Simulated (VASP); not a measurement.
# SeO at 2 levels of theory: results, times and hardware

The system is a crystal of composition SeO. A run at the r²SCAN level (2 atoms, 11×11×11 k mesh) took 75 s in VASP, with 1 MPI rank on an Intel Xeon Platinum 8481C (Sapphire Rapids). Every run below took under five minutes.

Starting cell: 2 atoms, space group Pm-3m, edges of 2.920 Å, angles of 90°, 12.45 Å³ per atom. Relaxation of cell and atoms, run with VASP 6.6.1. Settings: plane waves to 600 eV with PAW (O, Se); an 18×18×18 k mesh; no spin polarisation. PBE took 33 s with 1 MPI rank on an Intel Xeon 6975P-C (Granite Rapids). Result: relaxed volume 12.50 Å³/atom, no gap.

A busy host probably lengthened the run of PBE.

Another cell: 2 atoms, space group Pm-3m, edges of 3.158 Å, angles of 90°, 15.75 Å³ per atom. Single point with fields on a grid, run with VASP 6.6.1. Settings: plane waves to 660 eV with PAW (O, Se); an 11×11×11 k mesh; no spin polarisation. r²SCAN took 75 s with 1 MPI rank on an Intel Xeon Platinum 8481C (Sapphire Rapids). Result: no gap, pressure −18.9 GPa.

The time of r²SCAN includes a first step with PBE, which took 23 s.

Each step of the r²SCAN run was launched with `mpirun -np 1 vasp_std > vasp.out`.

Times are wall-clock times, each measured once on a host shared with other jobs, which makes it rough. The results hold for the settings shown, and need not be converged.
